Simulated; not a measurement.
How long does CCSD(T) take for WAlH3O3F6?

WAlH3O3F6 has 14 atoms, and is taken here as neutral and with spin multiplicity 1. A run at the CCSD(T)/def2-SVP level (176 basis functions) finished in 1.9 min, on 8 threads of an Intel Xeon Platinum 8175M (Skylake). Every run below took under five minutes.

Neighbour distances include: W–Al 3.20 Å, W–F 1.85 to 2.10 Å, W–O 2.06 Å, Al–F 1.83 Å. Single points, run with an electronic-structure code. Settings: core potential. Hardware for each run: 8 threads of an Intel Xeon Platinum 8175M (Skylake).

Method     Basis                     Energy (hartree)  Dipole (D)  Wall time  Notes
LDA        def2-TZVPP                −1130.46259       1.80        4.2 s      also forces
PBE-D4     def2-TZVPP                −1136.10449       1.77        5.5 s      also forces
B97M-V     def2-TZVPP                −1136.64388       1.83        16 s       also forces
r²SCAN-D4  def2-TZVPP                −1136.66763       1.84        9.0 s      also forces
B3LYP-D4   def2-TZVPP                −1137.03318       1.87        12 s       also forces
PBE0-D4    def2-TZVPP                −1136.03731       1.87        12 s       also forces
ωB97M-V    def2-TZVPP                −1136.66252       1.88        22 s       also forces
B2PLYP     def2-TZVPP                −1136.27901       –           18 s
MP2        def2-TZVPP                −1134.90821       –           12 s
CCSD(T)    def2-SVP (176 functions)  −1133.09545       –           1.9 min

With matching settings and hardware, r²SCAN-D4/def2-TZVPP took about 1.6 times as long as PBE-D4/def2-TZVPP, and ωB97M-V/def2-TZVPP about 4.0 times. No ratio to PBE-D4/def2-TZVPP is drawn for B2PLYP/def2-TZVPP, MP2/def2-TZVPP or CCSD(T)/def2-SVP, since the runs differ in settings.

The CCSD(T)/def2-SVP run was launched with:
    dft run input.yaml --threads 8 --pin off --max-ram 18432MiB --backend cpu --events-out ev --progress --plain --runs-dir out

Each time is the wall time of a single run on a shared host, where other jobs can slow it. The times of the program are those of a development build of December 2026. Unless noted, its times include a search for a lower state from other starts. The results hold for the settings shown, and need not be converged.
